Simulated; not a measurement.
# What HF and r²SCAN cost for AlSiNH3

AlSiNH3 has 6 atoms, and is taken here with a charge of +1 and with spin multiplicity 1. A run at the r²SCAN-D4/def2-SVP level (65 basis functions) took 3.3 s, on 1 thread of an AMD EPYC (Zen 3).

Neighbour distances: Si–N 1.64 Å, Al–N 1.73 Å, Al–H 1.52 Å. No bond of normal length joins AlSiNH, H and H, which come within 0.87 Å. Single points, computed with an electronic-structure code. Each one ran with 1 thread of an AMD EPYC (Zen 3).
- r²SCAN-D4 (def2-SVP, 65 functions; no search from other starts): 3.3 s; energy −587.86804 hartree, HOMO–LUMO gap 4.19 eV
- HF (STO-3G, 26 functions): 0.52 s; energy −579.87817 hartree

No cost ratio is given, since the runs differ in settings.

The r²SCAN-D4/def2-SVP run was launched with `dft run input.yaml --threads 1 --pin off --max-ram 2610MiB --events-out events.jsonl --progress --plain --runs-dir runs`.

Times are wall-clock times, each measured once on a host shared with other jobs, which makes it rough. The times of the program are those of a development build of December 2026. Unless noted, its times include a search for a lower state from other starts. Results belong to these settings; their convergence is not shown here.
